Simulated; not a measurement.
# The cost of calculations on CH9FSeSi3

CH9FSeSi3 (SMILES C[SiH](F)[SiH2][Se][SiH3]) has 15 atoms, and is taken here as neutral and with spin multiplicity 1. A run at the CCSD(T)/def2-SVP level (159 basis functions) took 41 s, on 4 threads of an Arm Neoverse V2.

Neighbour distances include: Si–Se 2.29 to 2.30 Å, Si–Si 2.34 Å, Si–F 1.64 Å, Si–C 1.86 Å. Single points, computed with an electronic-structure code. Hardware for each run: 4 threads of an Arm Neoverse V2.

| Method | Basis | Energy (hartree) | Correlation energy (hartree) | Wall time | Notes |
| --- | --- | --- | --- | --- | --- |
| MP2 | def2-TZVPP (362 functions) | −3410.48275 | −1.07313 | 13 s | 26 frozen orbitals |
| CCSD(T) | def2-SVP (159 functions) | −3409.58124 | −0.95765 | 41 s | 26 frozen orbitals |

No ratio is drawn from the two times, since the runs differ in settings.

Another geometry was used too. Neighbour distances include: Si–Se 2.27 to 2.32 Å, Si–Si 2.32 Å, Si–F 1.62 Å, Si–C 1.90 Å. Single point, run with an electronic-structure code. Settings: def2-SVP (159 functions); no search from other starts. r²SCAN-D4 took 2.6 s on 4 threads of an Arm Neoverse V2. Result: energy −3412.67395 hartree.

The CCSD(T)/def2-SVP run was launched with `dft run input.yaml --threads 4 --pin off --max-ram 7830MiB --events-out events.jsonl --progress --plain --runs-dir runs`.

Each time is the wall time of a single run on a host shared with other jobs, which makes it rough. The program was a development build of December 2026, and later builds may differ in speed. Unless noted, its times include a search for a lower state from other starts. The results hold for the settings shown, and need not be converged.
